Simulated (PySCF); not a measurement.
How long does PBE0 take for C13H13ClSi?

C13H13ClSi (SMILES C[Si](Cl)(c1ccccc1)c1ccccc1) has 28 atoms, and is taken here as neutral and with spin multiplicity 1. An NMR calculation at the PBE0/6-31G* level (244 basis functions) took 2.9 min in PySCF, on 1 thread of an Intel Xeon Platinum 8488C (Sapphire Rapids).

Neighbour distances: Si–Cl 2.05 Å, Si–C 1.89 to 1.90 Å, C–C 1.38 to 1.39 Å, C–H 1.08 to 1.09 Å. NMR calculation with field gradients and fields on a grid, computed with PySCF 2.14.0 (with in-house routines). Settings: 6-31G* (244 functions); density fitting. PBE0 took 2.9 min on 1 thread of an Intel Xeon Platinum 8488C (Sapphire Rapids). Result: mean C shielding 80.1 ppm, mean H shielding 26.45 ppm, HOMO–LUMO gap 6.67 eV.

Neighbour distances: Si–Cl 2.05 Å, Si–C 1.89 to 1.90 Å, C–C 1.38 to 1.39 Å, C–H 1.08 to 1.09 Å. NMR calculation, run with PySCF 2.14.0 (with in-house routines). Settings: pcSseg-1 (334 functions); density fitting. KT3 took 29 s on 1 thread of an Arm Neoverse V1. Result: mean C shielding 68.7 ppm, mean H shielding 25.90 ppm, HOMO–LUMO gap 4.79 eV.

Each time is the wall time of a single run on a shared host, where other jobs can slow it. The results hold for the settings shown, and need not be converged.
